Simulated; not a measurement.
Timings for CH8AlNOSi: PBE, CCSD(T) and more

CH8AlNOSi has 13 atoms, and is taken here as neutral and with spin multiplicity 1. A run at the CCSD(T)/def2-TZVPP level (289 basis functions) needed 4.1 min, on 4 threads of an Arm Neoverse V1. Every run below took under five minutes.

Neighbour distances include: Al–N 1.98 Å, Si–C 1.87 Å, Al–C 1.98 Å, C–O 1.41 Å. Single points, computed with an electronic-structure code. Hardware for each run: 4 threads of an Arm Neoverse V1.

Method     Basis                       Energy (hartree)  Correlation energy (hartree)  HOMO–LUMO gap (eV)  Dipole (D)  Wall time  Notes
PBE-D4     def2-TZVPP (289 functions)  −704.39231        –                             4.45                1.85        3.5 s      also forces
r²SCAN-D4  def2-TZVPP (289 functions)  −704.73315        –                             5.04                1.85        7.0 s      also forces
PBE0-D4    def2-TZVPP (289 functions)  −704.45380        –                             6.39                –           4.3 s
ωB97M-V    def2-TZVPP (289 functions)  −704.76654        –                             10.06               1.74        16 s       also forces
ωB97X-V    def2-TZVPP (289 functions)  −704.74134        –                             10.53               –           11 s
B2PLYP     def2-TZVPP (289 functions)  −704.50562        –                             –                   –           8.0 s      13 frozen orbitals
MP2        def2-QZVPP (551 functions)  −703.67261        −0.90160                      –                   –           33 s       13 frozen orbitals
CCSD(T)    def2-TZVPP (289 functions)  −703.67161        −0.92501                      –                   –           4.1 min    13 frozen orbitals

On like hardware and at like settings, r²SCAN-D4/def2-TZVPP took about 2.0 times as long as PBE-D4/def2-TZVPP, and ωB97M-V/def2-TZVPP about 4.6 times. No ratio to PBE-D4/def2-TZVPP is drawn for the other higher levels, since the runs differ in settings.

The CCSD(T)/def2-TZVPP run was launched with:
    dft run in.yaml --threads 4 --pin off --events-out ev --progress --plain --max-ram 10444MiB

Times are wall-clock times, each measured once on a shared host, where other jobs can slow it. The times of the program are those of a development build of December 2026. Unless noted, its times include a search for a lower state from other starts. Results belong to these settings; their convergence is not shown here.
